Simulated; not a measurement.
# CH7OSi2 at 11 levels of theory: results, times and hardware

CH7OSi2 (SMILES CO[SiH2][SiH2]) has 11 atoms, and is taken here as neutral and with spin multiplicity 2. A run at the CCSD(T)/def2-TZVPP level (244 basis functions) finished in 22 min, on 4 threads of an Arm Neoverse V1.

Neighbour distances include: Si–Si 2.32 Å, Si–O 1.65 Å, C–O 1.41 Å, Si–H 1.49 Å. Single points, run with an electronic-structure code. Settings: unrestricted. Each run used 4 threads of an Arm Neoverse V1.

| Method | Basis | Energy (hartree) | Correlation energy (hartree) | Dipole (D) | Wall time | Notes |
| --- | --- | --- | --- | --- | --- | --- |
| BLYP-D4 | def2-TZVPP (244 functions) | −696.53304 | – | – | 3.3 s |  |
| revPBE-D4 | def2-TZVPP (244 functions) | −696.42868 | – | – | 3.3 s |  |
| B97M-V | def2-TZVPP (244 functions) | −696.39304 | – | – | 15 s |  |
| r²SCAN-D4 | def2-TZVPP (244 functions) | −696.45030 | – | 1.06 | 8.5 s | also forces |
| HSE06-D4 | def2-TZVPP (244 functions) | −696.17361 | – | – | 7.0 s |  |
| PBE0-D4 | def2-TZVPP (244 functions) | −696.19363 | – | – | 7.0 s |  |
| r²SCANh-D4 | def2-TZVPP (244 functions) | −696.44162 | – | – | 10 s |  |
| B2PLYP | def2-TZVPP (244 functions) | −696.23013 | – | – | 7.5 s | 12 frozen orbitals |
| MP2 | def2-QZVPP (464 functions) | −695.44189 | −0.68756 | – | 38 s | 12 frozen orbitals |
| RPA@PBE | def2-TZVPP (244 functions) | −695.80825 | −1.13478 | – | 10 s | 12 frozen orbitals |
| CCSD(T) | def2-TZVPP (244 functions) | −695.44939 | −0.71889 | – | 22 min | 12 frozen orbitals |

No ratio to BLYP-D4/def2-TZVPP is drawn for the higher levels, because of different settings or searches for a lower state.

The CCSD(T)/def2-TZVPP run was launched with `dft run in.yaml --threads 4 --pin off --events-out ev --progress --plain --max-ram 10444MiB`.

Times are wall-clock times, each measured once on a host shared with other jobs, which makes it rough. The program was a development build of December 2026, and later builds may differ in speed. Unless noted, its times include a search for a lower state from other starts. Results belong to these settings; their convergence is not shown here.
